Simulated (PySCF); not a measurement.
# C5H8FNO at 3 levels of theory: results, times and hardware

C5H8FNO (SMILES CC1(F)CCNC1=O) has 16 atoms, and is taken here as neutral and with spin multiplicity 1. An NMR calculation at the PBE0/pcSseg-1 level (176 basis functions) took 23 s in PySCF, on 1 thread of an Arm Neoverse V1. Every run below took under five minutes.

Neighbour distances include: C–F 1.40 Å, C–O 1.20 Å, C–N 1.35 to 1.44 Å, C–C 1.52 to 1.55 Å. NMR calculations, computed with PySCF 2.14.0 (with in-house routines). Settings: density fitting. Hardware for each run: 1 thread of an Arm Neoverse V1.
- LDA (pcSseg-0, 88 functions; continuum solvent, dichloromethane): 4.3 s; mean C shielding 113.0 ppm, mean H shielding 29.85 ppm, HOMO–LUMO gap 4.95 eV
- LC-ωPBE (def2-SVPD, 230 functions; continuum solvent, chloroform; also field gradients): 71 s; mean C shielding 126.7 ppm, mean H shielding 29.17 ppm, HOMO–LUMO gap 12.59 eV
- PBE0 (pcSseg-1, 176 functions; also field gradients): 23 s; mean C shielding 112.5 ppm, mean H shielding 29.17 ppm, HOMO–LUMO gap 7.66 eV

No ratio to LDA/pcSseg-0 is drawn for LC-ωPBE/def2-SVPD or PBE0/pcSseg-1, since the runs differ in settings.

Times are wall-clock times, each measured once on a host shared with other jobs, which makes it rough. The results hold for the settings shown, and need not be converged.
